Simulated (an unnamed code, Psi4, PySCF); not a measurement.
# What PBE and CCSDT(Q) cost for CO2

CO2 has 3 atoms, and is taken here as neutral and with spin multiplicity 1. A run at the CCSDT(Q)/cc-pVQZ level (165 basis functions) finished in 51 s in the unnamed code, on one NVIDIA H100 GPU and 5 threads of an AMD EPYC 7R13 (Zen 3).

Neighbour distances: C–O 1.18 Å. Single points, computed with the unnamed code.

| Method | Basis | Energy (hartree) | Correlation energy (hartree) | HOMO–LUMO gap (eV) | Wall time | Hardware | Notes |
| --- | --- | --- | --- | --- | --- | --- | --- |
| BLYP | cc-pVQZ (165 functions) | −188.66193 | – | – | 2.1 s | 1 × NVIDIA H100 + 5 threads, AMD EPYC 7R13 (Zen 3) |  |
| PBE | cc-pVQZ (165 functions) | −188.48586 | – | 8.48 | 2.3 s | 1 × NVIDIA H100 + 5 threads, AMD EPYC 7R13 (Zen 3) |  |
| r²SCAN | cc-pVQZ (165 functions) | −188.58475 | – | – | 2.7 s | 1 × NVIDIA H100 + 5 threads, AMD EPYC 7R13 (Zen 3) |  |
| HF | cc-pVQZ (165 functions) | −187.71600 | – | – | 1.6 s | 1 thread, AMD EPYC 7R13 (Zen 3) | unrestricted |
| B3LYP | cc-pVQZ (165 functions) | −188.67508 | – | – | 2.3 s | 1 × NVIDIA H100 + 5 threads, AMD EPYC 7R13 (Zen 3) |  |
| PBE0 | cc-pVQZ (165 functions) | −188.47073 | – | 11.33 | 1.9 s | 1 × NVIDIA H100 + 5 threads, AMD EPYC 7R13 (Zen 3) |  |
| ωB97M-V | cc-pVQZ (165 functions) | −188.62721 | – | 15.29 | 2.6 s | 1 × NVIDIA H100 + 5 threads, AMD EPYC 7R13 (Zen 3) |  |
| B2PLYP | cc-pVQZ (165 functions) | −188.56971 | – | – | 2.8 s | 1 × NVIDIA H100 + 5 threads, AMD EPYC 7R13 (Zen 3) | 3 frozen orbitals |
| RPA@PBE | cc-pVQZ (165 functions) | −188.65498 | −0.97994 | – | 3.5 s | 1 × NVIDIA H100 + 5 threads, AMD EPYC 7R13 (Zen 3) | 3 frozen orbitals |
| CCSD(T) | cc-pVQZ (165 functions) | −188.38359 | −0.66758 | – | 7.5 s | 1 × NVIDIA H100 + 5 threads, AMD EPYC 7R13 (Zen 3) | 3 frozen orbitals |
| BCCD(T) | cc-pVQZ (165 functions) | −188.38402 | −0.66801 | – | 5.5 s | 1 × NVIDIA H100 + 5 threads, AMD EPYC 7R13 (Zen 3) | 3 frozen orbitals |
| CCSDT(Q) | cc-pVQZ (165 functions) | −188.38545 | −0.66945 | – | 51 s | 1 × NVIDIA H100 + 5 threads, AMD EPYC 7R13 (Zen 3) | 3 frozen orbitals |
| CCSDTQ | 6-31G* (45 functions) | −188.12350 | −0.49509 | – | 26 s | 1 × NVIDIA H100 + 5 threads, AMD EPYC 7R13 (Zen 3) | 3 frozen orbitals |
| full CI | STO-3G (15 functions) | −185.28556 | – | – | 1.2 s | 1 thread, AMD EPYC 7R13 (Zen 3) | 3 frozen orbitals |

No ratio to PBE/cc-pVQZ is drawn for the higher levels, because of different hardware or settings or a GPU on a shared host. CCSDT(Q)/cc-pVQZ lies 1.86 millihartree below CCSD(T)/cc-pVQZ. A busy host probably lengthened the runs of CCSD(T)/cc-pVQZ and BCCD(T)/cc-pVQZ.

Neighbour distances at the start: C–O 1.16 Å. Geometry optimisations, computed with the unnamed code. Settings: aug-cc-pV(T+d)Z (138 functions).

| Method | Energy (hartree) | Correlation energy (hartree) | Wall time | Hardware | Notes |
| --- | --- | --- | --- | --- | --- |
| PBE | −188.47268 | – | 2.8 s | 4 threads, Arm Neoverse V1 |  |
| r²SCAN | −188.57384 | – | 3.6 s | 4 threads, Arm Neoverse V1 |  |
| B3LYP | −188.66339 | – | 18 s | 4 threads, Arm Neoverse N1 |  |
| B2PLYP | −188.54833 | – | 10 s | 4 threads, Arm Neoverse V1 | 3 frozen orbitals |
| MP2 | −188.32164 | −0.61477 | 6.8 s | 4 threads, Arm Neoverse V1 | 3 frozen orbitals |
| CCSD(T) | −188.34060 | −0.63279 | 3.2 min | 8 threads, Arm Neoverse V1 | 3 frozen orbitals |

No ratio to PBE is drawn for the higher levels, because of different hardware or settings or possibly different numbers of steps. Some correlated runs don't start from the lowest Hartree–Fock determinant.

Neighbour distances: C–O 1.16 Å. Single points, run with Psi4 1.11. Settings: cc-pVTZ (90 functions). Hardware for each run: 1 thread of an Intel Xeon at 2.5 GHz (Skylake/Cascade Lake).

| Method | Energy (hartree) | Correlation energy (hartree) | HOMO–LUMO gap (eV) | Notes |
| --- | --- | --- | --- | --- |
| PBE | −188.46872 | – | 8.91 | also forces |
| r²SCAN | −188.57140 | – | 9.66 | also forces |
| HF | −187.70791 | – | 19.55 | also forces |
| ωB97M-V | −188.61269 | – | 16.26 |  |
| B2PLYP | −188.54208 | – | – | 3 frozen orbitals; density fitting for correlation |
| MP2 | −188.30774 | −0.59983 | – | 3 frozen orbitals |
| MP3 | −188.29082 | −0.58291 | – | 3 frozen orbitals |
| CCSD(T) | −188.32686 | −0.61894 | – | 3 frozen orbitals |

MP2 gives 97 % of the correlation energy of CCSD(T).

Neighbour distances: C–O 1.16 Å. Single points, run with PySCF 2.14.0 (with in-house routines).

| Method | Basis | Energy (hartree) | Correlation energy (hartree) | HOMO–LUMO gap (eV) | Hardware | Notes |
| --- | --- | --- | --- | --- | --- | --- |
| PBE-D3(BJ) | def2-TZVP (93 functions) | −188.47967 | – | 8.83 | 1 thread, Arm Neoverse V1 | density fitting |
| r²SCAN-D3(BJ) | def2-TZVP (93 functions) | −188.57979 | – | 9.59 | 1 thread, Arm Neoverse V1 | density fitting |
| HF | jun-cc-pV(T+d)Z (117 functions) | −187.70918 | – | 16.12 | 1 thread, AMD EPYC 9R45 (Zen 5) | density fitting |
| PBE0-D3(BJ) | def2-TZVP (93 functions) | −188.46729 | – | 11.48 | 1 thread, AMD EPYC 9R45 (Zen 5) | density fitting |
| MP2 | jun-cc-pV(T+d)Z (117 functions) | −188.31447 | −0.60518 | – | 1 thread, AMD EPYC 9R45 (Zen 5) | 3 frozen orbitals |
| CCSD(T) | jun-cc-pV(T+d)Z (117 functions) | −188.33365 | −0.62436 | – | 1 thread, AMD EPYC 9R45 (Zen 5) | 3 frozen orbitals |

No ratio to PBE-D3(BJ)/def2-TZVP is drawn for the higher levels, since the runs differ in hardware or settings. MP2/jun-cc-pV(T+d)Z gives 97 % of the correlation energy of CCSD(T)/jun-cc-pV(T+d)Z.

The CCSDT(Q)/cc-pVQZ run was launched with `dft run in.yaml --threads 5 --pin off --events-out ev --progress --plain --max-ram 130560MiB --backend cuda --devices 0, --max-vram 75GiB`.

Each time is the wall time of a single run on a host shared with other jobs, which makes it rough. The unnamed code was a development build of December 2026, and later builds may differ in speed. Unless noted, its times include a search for a lower state from other starts. The results hold for the settings shown, and need not be converged.
